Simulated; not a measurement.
# How long does CCSD(T) take for C4H4Ge?

C4H4Ge (SMILES C1=C[CH]=[Ge]=[CH]1) has 9 atoms, and is taken here as neutral and with spin multiplicity 3, which need not be its ground state. A run at the CCSD(T)/def2-SVP level (108 basis functions) took 64 s, on 2 threads of an Arm Neoverse V2. Every run below took under five minutes.

Neighbour distances: Ge–C 1.92 Å, C–C 1.36 to 1.46 Å, C–H 1.09 to 1.10 Å. Single points, run with an electronic-structure code. Settings: unrestricted. Each one ran with 2 threads of an Arm Neoverse V2.

| Method | Basis | Energy (hartree) | Correlation energy (hartree) | Wall time | Notes |
| --- | --- | --- | --- | --- | --- |
| MP2 | def2-TZVPP (228 functions) | −2229.94554 | −0.82271 | 56 s | 13 frozen orbitals |
| CCSD(T) | def2-SVP (108 functions) | −2229.46066 | −0.77139 | 64 s | 13 frozen orbitals |

No cost ratio is given, since the runs differ in settings. ⟨S²⟩ of the unrestricted determinant reaches 2.31, against 2.00 for a pure spin state.

Another geometry was used too. Neighbour distances: Ge–C 2.01 Å, C–C 1.34 to 1.49 Å, C–H 1.09 to 1.10 Å. Single point, run with an electronic-structure code. Settings: def2-TZVPD (238 functions); unrestricted. PBE0 took 18 s on 2 threads of an Arm Neoverse V2. Result: energy −2231.31518 hartree.

The CCSD(T)/def2-SVP run was launched with `dft run input.yaml --threads 2 --pin off --max-ram 5220MiB --events-out events.jsonl --progress --plain --runs-dir runs`.

Each time is the wall time of a single run on a host shared with other jobs, which makes it rough. The times of the program are those of a development build of December 2026. Unless noted, its times include a search for a lower state from other starts. The results hold for the settings shown, and need not be converged.
